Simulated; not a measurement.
The cost of calculations on Cu2S

The system is a crystal of composition Cu2S. A run at the HSE06 level (3 atoms, 6×6×6 k mesh) finished in 68 s, on 4 threads of an Intel Xeon Platinum 8488C (Sapphire Rapids).

Cell: 3 atoms, space group Imm2, edges of 4.094 Å, angles of 126.6°, 84.2° and 120.4°, 15.18 Å³ per atom. Single points with forces, stress and bands on a path, run with an electronic-structure code. Settings: no spin polarisation.

Method  Basis        k mesh    Gap (eV)  Pressure (GPa)  Largest force (eV/Å)  Wall time  Hardware                                                Notes
PBE     PAW, 420 eV  10×10×10  none      2.7             0.036                 4.2 s      4 threads, Intel Xeon Platinum 8488C (Sapphire Rapids)  also fields on a grid
r²SCAN  PAW, 500 eV  10×10×10  0.12      0.0             0.001                 8.4 s      4 threads, Intel Xeon Platinum 8488C (Sapphire Rapids)
HSE06   PAW, 420 eV  6×6×6     0.40      3.1             0.143                 68 s       4 threads, Intel Xeon Platinum 8488C (Sapphire Rapids)
PBE0    PAW, 420 eV  6×6×6     1.05      2.9             0.139                 2.8 min    2 threads, Arm Neoverse V1

No ratio to PBE is drawn for r²SCAN, HSE06 or PBE0, since the runs differ in hardware or settings.

The starting cell is the same as above. Relaxation of cell and atoms, run with an electronic-structure code. Settings: plane waves to 420 eV with PAW; a 6×6×6 k mesh; no spin polarisation. HSE06 took 10 min on 2 threads of an Arm Neoverse V1. Result: relaxed volume 15.84 Å³/atom, gap 0.39 eV.

Starting cell: 3 atoms, space group Imm2, edges of 4.136 Å, angles of 126.9°, 84.5° and 119.7°, 15.68 Å³ per atom. Relaxations of cell and atoms, computed with an electronic-structure code. Settings: an 8×8×8 k mesh; no spin polarisation. Each one ran with 2 threads of an Intel Xeon Platinum 8488C (Sapphire Rapids).

Method  Basis        Relaxed volume (Å³/atom)  Gap (eV)  Wall time  Notes
LDA     PAW, 420 eV  14.01                     0.10      23 s
r²SCAN  PAW, 500 eV  15.18                     0.22      72 s       also fields on a grid

No cost ratio is given, since the runs differ in settings.

The HSE06 (single point) run was launched with:
    dft run input.yaml --threads 4 --pin off --max-ram 4608MiB --backend cpu --events-out ev --progress --plain --runs-dir out

Times are wall-clock times, each measured once on a host shared with other jobs, which makes it rough. The program was a development build of December 2026, and later builds may differ in speed. Gaps are read on the k mesh, which can miss the band edges. Results belong to these settings; their convergence is not shown here.
